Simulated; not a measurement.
# Ga47H2O72: results and run times by method

The system is a supercell of composition Ga47H2O72 with a charge of −1 per cell. A relaxation of the atoms at the HSE06 level (121 atoms, 1×1×1 k mesh) needed 13 min, on 8 threads of an Intel Xeon 6975P-C (Granite Rapids).

Starting cell: 121 atoms, edges of 12.214, 9.111 and 11.596 Å, angles of 90°, 103.8° and 90°, 10.36 Å³ per atom. Relaxations of the atoms, computed with an electronic-structure code. Settings: a 1×1×1 k mesh; no spin polarisation.
- LDA (plane waves to 420 eV with PAW): 75 s on 8 threads of an Intel Xeon Platinum 8375C (Ice Lake); gap 2.24 eV
- r²SCAN (plane waves to 500 eV with PAW): 2.9 min on 8 threads of an AMD EPYC 7R43 (Zen 3); gap 2.96 eV
- HSE06 (plane waves to 420 eV with PAW): 13 min on 8 threads of an Intel Xeon 6975P-C (Granite Rapids); gap 4.14 eV

No ratio to LDA is drawn for r²SCAN or HSE06, since the runs differ in hardware or settings. From LDA to HSE06 the gap goes from 2.24 to 4.14 eV.

The HSE06 run was launched with `dft run input.yaml --threads 8 --pin off --max-ram 18432MiB --backend cpu --events-out ev --progress --plain --runs-dir out`.

Times are wall-clock times, each measured once on a host shared with other jobs, which makes it rough. The program was a development build of December 2026, and later builds may differ in speed. Gaps lie between the cell's highest filled and lowest empty level on the k mesh. The results hold for the settings shown, and need not be converged.
